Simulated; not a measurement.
# Timings for Mg5Si3: PBE, RPA@PBE and more

Mg5Si3 has 8 atoms, and is taken here with a charge of −1 and with spin multiplicity 2. A run at the RPA@PBE/def2-TZVPD level (304 basis functions) took 38 s, on 4 threads of an Arm Neoverse V1, building on an earlier run.

Neighbour distances: Si–Si 2.33 to 2.46 Å, Mg–Si 2.67 to 3.13 Å, Mg–Mg 2.87 to 3.31 Å. Single points, computed with an electronic-structure code. Settings: unrestricted; no search from other starts. Hardware for each run: 4 threads of an Arm Neoverse V1.

| Method | Basis | Energy (hartree) | Correlation energy (hartree) | Wall time | Notes |
| --- | --- | --- | --- | --- | --- |
| LDA | def2-TZVPD (304 functions) | −1860.87570 | – | 9.5 s | started from an earlier run |
| PBE-D4 | def2-TZVPD (304 functions) | −1867.98055 | – | 22 s | started from an earlier run; also forces |
| r²SCAN-D4 | def2-TZVPD (304 functions) | −1868.79104 | – | 1.8 min | started from an earlier run |
| HF | STO-3G (72 functions) | −1841.60075 | – | 1.4 s |  |
| PBE0-D4 | def2-TZVPD (304 functions) | −1868.12922 | – | 36 s | started from an earlier run |
| r²SCAN0-D4 | def2-TZVPD (304 functions) | −1868.74325 | – | 81 s | started from an earlier run |
| MP2 | def2-TZVPD (304 functions) | −1866.22112 | −1.38008 | 48 s | 20 frozen orbitals; started from an earlier run |
| RPA@PBE | def2-TZVPD (304 functions) | −1866.94123 | −2.18315 | 38 s | 20 frozen orbitals; started from an earlier run |

No ratio to PBE-D4/def2-TZVPD is drawn for the higher levels, since the runs differ in settings. The highest filled level lies above zero in at least one run, where the extra charge is then held only by the finite basis. ⟨S²⟩ of the unrestricted determinant reaches 2.25, against 0.75 for a pure spin state.

The RPA@PBE/def2-TZVPD run was launched with `dft run in.yaml --threads 4 --pin off --events-out ev --progress --plain --max-ram 4787MiB`.

Each time is the wall time of a single run on a host shared with other jobs, which makes it rough. The program was a development build of December 2026, and later builds may differ in speed. The results hold for the settings shown, and need not be converged.
